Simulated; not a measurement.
# The cost of calculations on B4N3H7S

B4N3H7S (SMILES BN1BNBN(S)B1) has 15 atoms, and is taken here as neutral and with spin multiplicity 1. A run at the r²SCAN-D4/def2-SVP level (151 basis functions) needed 6.9 s, on 2 threads of an AMD EPYC (Zen 3). Every run below took under ten seconds.

Neighbour distances include: N–S 1.74 Å, B–N 1.41 to 1.44 Å, S–H 1.34 Å, N–H 1.01 Å. Single points, computed with an electronic-structure code. Each one ran with 2 threads of an AMD EPYC (Zen 3).

| Method | Basis | Energy (hartree) | HOMO–LUMO gap (eV) | Wall time | Notes |
| --- | --- | --- | --- | --- | --- |
| r²SCAN-D4 | def2-SVP (151 functions) | −665.77296 | 4.45 | 6.9 s | no search from other starts |
| HF | STO-3G (51 functions) | −656.29348 | – | 1.6 s |  |

No cost ratio is given, since the runs differ in settings.

The r²SCAN-D4/def2-SVP run was launched with `dft run input.yaml --threads 2 --pin off --max-ram 5220MiB --events-out events.jsonl --progress --plain --runs-dir runs`.

Times are wall-clock times, each measured once on a host shared with other jobs, which makes it rough. The times of the program are those of a development build of December 2026. Unless noted, its times include a search for a lower state from other starts. The results hold for the settings shown, and need not be converged.
